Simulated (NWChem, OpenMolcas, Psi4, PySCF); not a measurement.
# Timings for BN2H5: PBE, CCSD(T) and more

BN2H5 has 8 atoms, and is taken here with a charge of −1 and with spin multiplicity 2. A run at the CCSD(T)/6-311+G** level (96 basis functions) finished in PySCF, on 1 thread of an Arm Neoverse N1.

Neighbour distances: B–N 1.41 Å, N–H 1.00 Å, B–H 1.20 Å. Single points, run with Psi4 1.11. Settings: 6-311+G** (96 functions); unrestricted.

| Method | Energy (hartree) | Correlation energy (hartree) | Wall time | Hardware | Notes |
| --- | --- | --- | --- | --- | --- |
| PBE | −137.27512 | – | 28 s | 1 thread, AMD EPYC 9B45 (Zen 5) | also forces |
| revPBE | −137.41188 | – | 28 s | 1 thread, Intel Xeon 6975P-C (Granite Rapids) |  |
| r²SCAN | −137.36961 | – | 53 s | 1 thread, Intel Xeon 6975P-C (Granite Rapids) |  |
| HF | −136.56822 | – | 3.6 s | 1 thread, Intel Xeon 6975P-C (Granite Rapids) |  |
| HSE06 | −137.29939 | – | 78 s | 1 thread, AMD EPYC 7B13 (Zen 3) | also forces |
| ωB97M-V | −137.37798 | – | 2.7 min | 1 thread, Intel Xeon 6975P-C (Granite Rapids) |  |
| ωB97X-V | −137.39948 | – | 3.6 min | 1 thread, Intel Xeon 6975P-C (Granite Rapids) |  |
| B2PLYP | −137.31119 | – | 25 s | 1 thread, Intel Xeon 6975P-C (Granite Rapids) | 3 frozen orbitals; density fitting for correlation |
| MP2 | −137.03781 | −0.46959 | 6.3 s | 1 thread, Intel Xeon 6975P-C (Granite Rapids) | 3 frozen orbitals |
| MP3 | −137.05942 | −0.49120 | 25 s | 1 thread, AMD EPYC 7R43 (Zen 3) | 3 frozen orbitals |
| CCSD | −137.06619 | −0.49797 | 89 s | 1 thread, AMD EPYC 7B13 (Zen 3) | 3 frozen orbitals |

No ratio to PBE is drawn for the higher levels, since the runs differ in hardware and settings. The highest filled level lies above zero in at least one run, where the extra charge is then held only by the finite basis. MP2 gives 94 % of the correlation energy of CCSD.

The geometry is the same as above. Single points, run with PySCF 2.14.0. Settings: 6-311+G** (96 functions); unrestricted.

| Method | Energy (hartree) | Correlation energy (hartree) | Hardware | Notes |
| --- | --- | --- | --- | --- |
| PBE | −137.27512 | – | 1 thread, Arm Neoverse N1 |  |
| r²SCAN | −137.36961 | – | 1 thread, Arm Neoverse N1 |  |
| PBE0 | −137.28654 | – | 1 thread, Arm Neoverse N1 |  |
| B2PLYP | −137.31119 | – | 1 thread, Arm Neoverse V1 | 3 frozen orbitals |
| CCSD(T) | −137.08289 | −0.51468 | 1 thread, Arm Neoverse N1 | 3 frozen orbitals |

The highest filled level lies above zero in at least one run, where the extra charge is then held only by the finite basis.

The geometry is the same as above. Single points, run with OpenMolcas 26.06. Settings: 6-311+G** (96 functions); unrestricted. Hardware for each run: 1 thread of an Arm Neoverse V2.

| Method | Energy (hartree) |
| --- | --- |
| PBE | −137.27511 |
| r²SCAN | −137.36961 |
| HF | −136.56822 |
| B3LYP | −137.46743 |

The highest filled level lies above zero in at least one run, where the extra charge is then held only by the finite basis.

The geometry is the same as above. Single points, computed with NWChem 7.3.0. Settings: 6-311+G** (96 functions); unrestricted.

| Method | Energy (hartree) | Correlation energy (hartree) | Hardware | Notes |
| --- | --- | --- | --- | --- |
| BLYP | −137.40081 | – | 1 thread, Intel Xeon Platinum 8259CL (Cascade Lake) |  |
| r²SCAN | −137.36959 | – | 1 thread, Intel Xeon Platinum 8259CL (Cascade Lake) |  |
| HF | −136.56822 | – | 1 thread, Intel Xeon Platinum 8375C (Ice Lake) |  |
| PBE0 | −137.28654 | – | 1 thread, Intel Xeon Platinum 8259CL (Cascade Lake) |  |
| B2PLYP | −137.31119 | – | 1 thread, Intel Xeon Platinum 8581C (Emerald Rapids) | 3 frozen orbitals |
| MP2 | −137.03781 | −0.46959 | 1 thread, Intel Xeon Platinum 8375C (Ice Lake) | 3 frozen orbitals |

The highest filled level lies above zero in at least one run, where the extra charge is then held only by the finite basis.

The CCSD(T) run was launched with `OMP_NUM_THREADS=1 python calc.py`.

Each time is the wall time of a single run on a shared host, where other jobs can slow it. The results hold for the settings shown, and need not be converged.
